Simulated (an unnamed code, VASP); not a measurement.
# What r²SCAN cost for NdSbTe

The system is a crystal of composition NdSbTe. A run at the r²SCAN level (6 atoms, 10×10×4 k mesh) needed 82 s in the unnamed code, on 8 threads of an Arm Neoverse V2.

Cell: 6 atoms, space group P4/nmm, edges of 4.307, 4.307 and 9.163 Å, angles of 90°, 28.32 Å³ per atom. Single point with forces, stress and populations, run with VASP 6.6.1. Settings: plane waves to 600 eV with PAW (Nd, Sb, Te); a 6×6×3 k mesh; spin-polarised; PBEsol. Result: no gap, pressure 0.1 GPa, net moment 6.15 μB.

Another cell: 6 atoms, space group P4/nmm, edges of 4.360, 4.360 and 9.491 Å, angles of 90°, 30.07 Å³ per atom. Single point with forces and stress, run with the unnamed code. Settings: plane waves to 500 eV with PAW; a 10×10×4 k mesh; no spin polarisation. r²SCAN took 82 s on 8 threads of an Arm Neoverse V2. Result: no gap, pressure −1.2 GPa, largest force 0.166 eV/Å.

The r²SCAN run was launched with `dft run input.yaml --threads 8 --pin off --max-ram 22528MiB --backend cpu --events-out ev --progress --plain --runs-dir out`.

Each time is the wall time of a single run on a host shared with other jobs, which makes it rough. The times of the unnamed code are those of a development build of December 2026. Some runs may not have reached the lowest state. Results belong to these settings; their convergence is not shown here.
